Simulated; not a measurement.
Timings for B13P12: r²SCAN and HSE06

The system is a supercell of composition B13P12 with a charge of +3 per cell. A run at the HSE06 level (25 atoms, 1×1×1 shifted k mesh) took 16 s, on one NVIDIA H100 GPU and 4 threads of an AMD EPYC 7R13 (Zen 3). Every run below took under a minute.

Cell: 25 atoms, edges of 6.393, 6.393 and 9.589 Å, angles of 60°, 11.08 Å³ per atom. Single points with forces, populations and analysis of states, computed with an electronic-structure code. Settings: a 1×1×1 shifted k mesh; no spin polarisation; symmetry off.

Method  Basis        Gap (eV)  Largest force (eV/Å)  Wall time  Hardware
r²SCAN  PAW, 500 eV  0.83      0.137                 7.5 s      4 threads, AMD EPYC 7R13 (Zen 3)
HSE06   PAW, 420 eV  –         0.181                 16 s       1 × NVIDIA H100 + 4 threads, AMD EPYC 7R13 (Zen 3)

No cost ratio is given, since the runs differ in hardware and settings. At one k point in this cell, the results of HSE06 may be off.

The HSE06 run was launched with:
    dft run in.yaml --threads 4 --pin off --max-ram 61750MiB --runs-dir r --events-out ev --progress --plain --backend cuda --devices 0, --max-vram 37GiB

Times are wall-clock times, each measured once on a shared host, where other jobs can slow it. Other jobs may have used the GPU too. The times of the program are those of a development build of December 2026. Gaps lie between the cell's highest filled and lowest empty level on the k mesh. The 1×1×1 mesh is coarse, and a denser one would cost more. Results belong to these settings; their convergence is not shown here.
